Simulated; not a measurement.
CH3F2In: results and run times by method

CH3F2In has 7 atoms, and is taken here as neutral and with spin multiplicity 1. A run at the r²SCAN-D4/def2-SVP level (83 basis functions) needed 0.82 s, on 2 threads of an Intel Xeon Platinum 8488C (Sapphire Rapids).

Neighbour distances: In–F 2.08 Å, C–F 1.39 Å, C–H 1.09 Å. No bond of normal length joins CH3F and InF, which come within 2.27 Å. Single points, run with an electronic-structure code. Each run used 2 threads of an Intel Xeon Platinum 8488C (Sapphire Rapids).

Method     Basis                    Energy (hartree)  HOMO–LUMO gap (eV)  Wall time  Notes
r²SCAN-D4  def2-SVP (83 functions)  −429.54705        4.54                0.82 s     no search from other starts; core potential
HF         STO-3G (45 functions)    −5918.04227       –                   0.30 s

No cost ratio is given, since the runs differ in settings.

The r²SCAN-D4/def2-SVP run was launched with:
    dft run input.yaml --threads 2 --pin off --max-ram 4350MiB --events-out events.jsonl --progress --plain --runs-dir runs

Each time is the wall time of a single run on a host shared with other jobs, which makes it rough. The program was a development build of December 2026, and later builds may differ in speed. Unless noted, its times include a search for a lower state from other starts. Results belong to these settings; their convergence is not shown here.
